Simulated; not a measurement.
# ZnSiPH2: results and run times by method

ZnSiPH2 (SMILES [P]=[Si+][ZnH2-]) has 5 atoms, and is taken here as neutral and with spin multiplicity 2. A run at the r²SCAN-D4/def2-SVP level (77 basis functions) took 7.2 s, on 1 thread of an Arm Neoverse V1. Every run below took under a minute.

Neighbour distances: Zn–Si 2.52 Å, Si–P 2.09 Å, Zn–H 1.51 Å. Single points, run with an electronic-structure code. Settings: unrestricted. Each run used 1 thread of an Arm Neoverse V1.

| Method | Basis | Energy (hartree) | Wall time | Notes |
| --- | --- | --- | --- | --- |
| r²SCAN-D4 | def2-SVP (77 functions) | −2410.79474 | 7.2 s | no search from other starts |
| HF | STO-3G (38 functions) | −2381.05641 | 19 s |  |

No cost ratio is given, since the runs differ in settings. ⟨S²⟩ of the unrestricted determinant reaches 3.36, against 0.75 for a pure spin state.

The r²SCAN-D4/def2-SVP run was launched with `dft run input.yaml --threads 1 --pin off --max-ram 2610MiB --events-out events.jsonl --progress --plain --runs-dir runs`.

Times are wall-clock times, each measured once on a shared host, where other jobs can slow it. The times of the program are those of a development build of December 2026. Unless noted, its times include a search for a lower state from other starts. Results belong to these settings; their convergence is not shown here.
